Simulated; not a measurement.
# What HF and r²SCAN cost for C2H7BrSi

C2H7BrSi (SMILES Br.C1C[SiH2]1) has 11 atoms, and is taken here as neutral and with spin multiplicity 1. A run at the r²SCAN-D4/def2-SVP level (113 basis functions) took 1.6 s, on 2 threads of an Arm Neoverse V2. Every run below took under ten seconds.

Neighbour distances include: Si–C 1.88 to 1.89 Å, C–C 1.54 Å, Br–H 1.41 Å, Si–H 1.45 Å. No bond of normal length joins C2H6Si and HBr, which come within 2.31 Å. Single points, run with an electronic-structure code. Each one ran with 2 threads of an Arm Neoverse V2.
- r²SCAN-D4 (def2-SVP, 113 functions; no search from other starts): 1.6 s; energy −2943.47665 hartree
- HF (STO-3G, 44 functions): 0.16 s; energy −2909.07496 hartree

No cost ratio is given, since the runs differ in settings.

The r²SCAN-D4/def2-SVP run was launched with `dft run input.yaml --threads 2 --pin off --max-ram 4350MiB --events-out events.jsonl --progress --plain --runs-dir runs`.

Each time is the wall time of a single run on a host shared with other jobs, which makes it rough. The program was a development build of December 2026, and later builds may differ in speed. Unless noted, its times include a search for a lower state from other starts. Results belong to these settings; their convergence is not shown here.
